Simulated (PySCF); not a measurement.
# What KT2 and PBE0 cost for C7H6PS

C7H6PS (SMILES CC#C[P-]c1cccs1) has 15 atoms, and is taken here with a charge of −1 and with spin multiplicity 1. An NMR calculation at the PBE0/pcSseg-1 level (197 basis functions) took 53 s in PySCF, on 1 thread of an Intel Xeon at 2.7 GHz.

Neighbour distances: C–S 1.74 to 1.76 Å, C–P 1.74 to 1.76 Å, C–C 1.21 to 1.45 Å, C–H 1.07 to 1.09 Å. NMR calculations, run with PySCF 2.14.0 (with in-house routines). Settings: pcSseg-1 (197 functions); density fitting.
- KT2: 39 s on 1 thread of an AMD EPYC 7B13 (Zen 3); mean C shielding 85.5 ppm, mean H shielding 27.25 ppm, HOMO–LUMO gap 2.34 eV
- B97-2 (continuum solvent, cyclohexane): 24 s on 1 thread of an AMD EPYC 7B13 (Zen 3); mean C shielding 79.7 ppm, mean H shielding 27.40 ppm, HOMO–LUMO gap 3.66 eV
- PBE0: 53 s on 1 thread of an Intel Xeon at 2.7 GHz; mean C shielding 78.1 ppm, mean H shielding 27.39 ppm, HOMO–LUMO gap 3.80 eV

No ratio to KT2 is drawn for B97-2 or PBE0, since the runs differ in hardware or settings.

Each time is the wall time of a single run on a shared host, where other jobs can slow it. Results belong to these settings; their convergence is not shown here.
